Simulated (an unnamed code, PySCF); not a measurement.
# The cost of calculations on C7H5FO

C7H5FO (SMILES O=C(F)c1ccccc1) has 14 atoms, and is taken here as neutral and with spin multiplicity 1. A run at the CCSD(T)/def2-TZVPP level (349 basis functions) took 31 s in the unnamed code, on one NVIDIA H100 GPU and 2 threads of an AMD EPYC 7R13 (Zen 3).

Neighbour distances: C–F 1.35 Å, C–O 1.18 Å, C–C 1.38 to 1.47 Å, C–H 1.08 Å. Single points, computed with the unnamed code. Each run used one NVIDIA H100 GPU and 2 threads of an AMD EPYC 7R13 (Zen 3).

| Method | Basis | Energy (hartree) | Correlation energy (hartree) | HOMO–LUMO gap (eV) | Dipole (D) | Wall time | Notes |
| --- | --- | --- | --- | --- | --- | --- | --- |
| LDA | def2-TZVPP (349 functions) | −441.38166 | – | 4.16 | – | 18 s |  |
| revPBE-D4 | def2-TZVPP (349 functions) | −444.93115 | – | 4.22 | – | 8.5 s |  |
| B97M-V | def2-TZVPP (349 functions) | −444.97604 | – | 4.55 | – | 12 s |  |
| r²SCAN-D4 | def2-TZVPP (349 functions) | −444.78748 | – | 4.51 | 3.90 | 11 s | also forces |
| HF | aug-pcseg-2 (529 functions) | −442.46044 | – | – | 4.28 | 24 s | also forces |
| BHLYP-D4 | def2-TZVPP (349 functions) | −444.79087 | – | 7.87 | – | 13 s |  |
| HSE06-D4 | def2-TZVPP (349 functions) | −444.50565 | – | 5.29 | – | 18 s |  |
| PBE0-D4 | def2-TZVPP (349 functions) | −444.52859 | – | 6.06 | – | 11 s |  |
| PBE-QIDH | def2-TZVPP (349 functions) | −444.44475 | – | – | – | 14 s | 9 frozen orbitals |
| MP2 | def2-QZVPP (663 functions) | −444.17276 | −1.67019 | – | – | 18 s | 9 frozen orbitals |
| RPA@PBE | def2-TZVPP (349 functions) | −444.80227 | −2.40813 | – | – | 8.5 s | 9 frozen orbitals |
| CCSD(T) | def2-TZVPP (349 functions) | −444.13702 | −1.65286 | – | – | 31 s | 9 frozen orbitals |

No ratio to LDA/def2-TZVPP is drawn for the higher levels, because of different settings or a GPU on a shared host.

Neighbour distances: C–F 1.35 Å, C–O 1.18 Å, C–C 1.38 to 1.47 Å, C–H 1.08 Å. NMR calculations, computed with PySCF 2.14.0 (with in-house routines). Settings: pcSseg-2 (394 functions); density fitting. Each run used 2 threads of an AMD EPYC 7B13 (Zen 3).

| Method | Mean C shielding (ppm) | Mean H shielding (ppm) | HOMO–LUMO gap (eV) |
| --- | --- | --- | --- |
| KT3 | 50.3 | 23.78 | 4.22 |
| ωB97X-D | 40.2 | 23.44 | 9.54 |

At the same numerical settings on the same kind of machine, ωB97X-D took about as long as KT3.

The CCSD(T)/def2-TZVPP run was launched with `dft run in.yaml --threads 2 --pin off --events-out ev --progress --plain --max-ram 32768MiB --backend cuda --devices 0, --max-vram 18GiB`.

Each time is the wall time of a single run on a host shared with other jobs, which makes it rough. Other jobs may have used the GPU too. The times of the unnamed code are those of a development build of December 2026. Unless noted, its times include a search for a lower state from other starts. The results hold for the settings shown, and need not be converged.
